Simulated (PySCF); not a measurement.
# C2H7BGeO3: results and run times by method

C2H7BGeO3 (SMILES [GeH3][O]B1OCCO1) has 14 atoms, and is taken here as neutral and with spin multiplicity 1. An NMR calculation at the PBE0/pcSseg-1 level (178 basis functions) took 40 s in PySCF, on 1 thread of an Arm Neoverse N1.

Neighbour distances include: Ge–O 1.80 Å, C–O 1.41 Å, B–O 1.35 to 1.38 Å, C–C 1.55 Å. NMR calculations, run with PySCF 2.14.0 (with in-house routines). Settings: pcSseg-1 (178 functions); density fitting. Each run used 1 thread of an Arm Neoverse N1.
- CAM-B3LYP: 49 s; mean C shielding 114.9 ppm, mean H shielding 26.80 ppm, HOMO–LUMO gap 10.83 eV
- PBE0 (also field gradients): 40 s; mean C shielding 117.3 ppm, mean H shielding 26.73 ppm, HOMO–LUMO gap 8.31 eV

No ratio is drawn from the two times, since the runs differ in settings.

Each time is the wall time of a single run on a host shared with other jobs, which makes it rough. The results hold for the settings shown, and need not be converged.
